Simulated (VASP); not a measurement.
# Timings for HgAl2S4: PBE and r²SCAN

The system is a crystal of composition HgAl2S4. A run at the r²SCAN level (14 atoms, 4×4×4 k mesh) took 10 min in VASP, with 1 MPI rank on an AMD EPYC 7R13 (Zen 3).

Cell: 14 atoms, space group Fd-3m, edges of 7.295 Å, angles of 60°, 19.61 Å³ per atom. Single points with forces, stress and field gradients, computed with VASP 6.6.1. Settings: a 4×4×4 k mesh; no spin polarisation. Hardware for each run: 1 MPI rank on an AMD EPYC 7R13 (Zen 3).

| Method | Basis | Gap (eV) | Pressure (GPa) | Largest force (eV/Å) | Wall time |
| --- | --- | --- | --- | --- | --- |
| PBE | PAW (Al, Hg, S), 400 eV | 1.36 | 1.9 | 0.024 | 2.4 min |
| r²SCAN | PAW (Al, Hg, S), 440 eV | 1.73 | 0.0 | 0.003 | 10 min |

No cost ratio is given, since the runs differ in settings. The time of r²SCAN includes a first step with PBE, which took 1.7 min. A busy host probably lengthened the runs of PBE and r²SCAN.

Each step of the r²SCAN run was launched with `mpirun -np 1 vasp_std > vasp.out`.

Times are wall-clock times, each measured once on a host shared with other jobs, which makes it rough. Gaps are read on the k mesh, which can miss the band edges. The results hold for the settings shown, and need not be converged.
